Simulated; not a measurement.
# How long does CCSDT(Q) take for BGeNH?

BGeNH has 4 atoms, and is taken here with a charge of +1 and with spin multiplicity 5, which need not be its ground state. A run at the CCSDT(Q)/cc-pVDZ level (60 basis functions) took 55 s, on 1 thread of an Arm Neoverse V1. Every run below took under a minute.

Neighbour distances: B–Ge 1.97 Å, B–N 1.24 Å, N–H 0.99 Å. Single points, run with an electronic-structure code. Settings: cc-pVDZ (60 functions). Each run used 1 thread of an Arm Neoverse V1.

| Method | Energy (hartree) | Correlation energy (hartree) | Wall time | Notes |
| --- | --- | --- | --- | --- |
| PBE | −2156.25574 | – | 4.7 s | unrestricted |
| r²SCAN | −2156.62645 | – | 18 s | unrestricted; also forces |
| HF | −2154.65629 | – | 1.5 s | unrestricted |
| B3LYP | −2156.72056 | – | 2.8 s | unrestricted |
| CAM-B3LYP | −2156.74565 | – | 3.2 s | unrestricted |
| r²SCANh | −2156.61667 | – | 10 s | unrestricted |
| B2PLYP | −2156.18068 | – | 4.0 s | 16 frozen orbitals; unrestricted |
| MP2 | −2154.88941 | −0.23880 | 3.0 s | 11 frozen orbitals; restricted open-shell |
| RPA@PBE | −2155.02928 | −0.41179 | 12 s | 16 frozen orbitals; unrestricted |
| CCSD(T) | −2154.91401 | −0.25772 | 11 s | 16 frozen orbitals; unrestricted; also forces |
| CCSDT(Q) | −2154.91620 | −0.25991 | 55 s | 16 frozen orbitals; unrestricted |

No ratio to PBE is drawn for the higher levels, because of different settings or searches for a lower state. CCSDT(Q) lies 2.19 millihartree below CCSD(T).

The CCSDT(Q) run was launched with `dft run in.yaml --threads 1 --pin off --events-out ev --progress --plain --max-ram 2393MiB`.

Each time is the wall time of a single run on a shared host, where other jobs can slow it. The times of the program are those of a development build of December 2026. Unless noted, its times include a search for a lower state from other starts. Results belong to these settings; their convergence is not shown here.
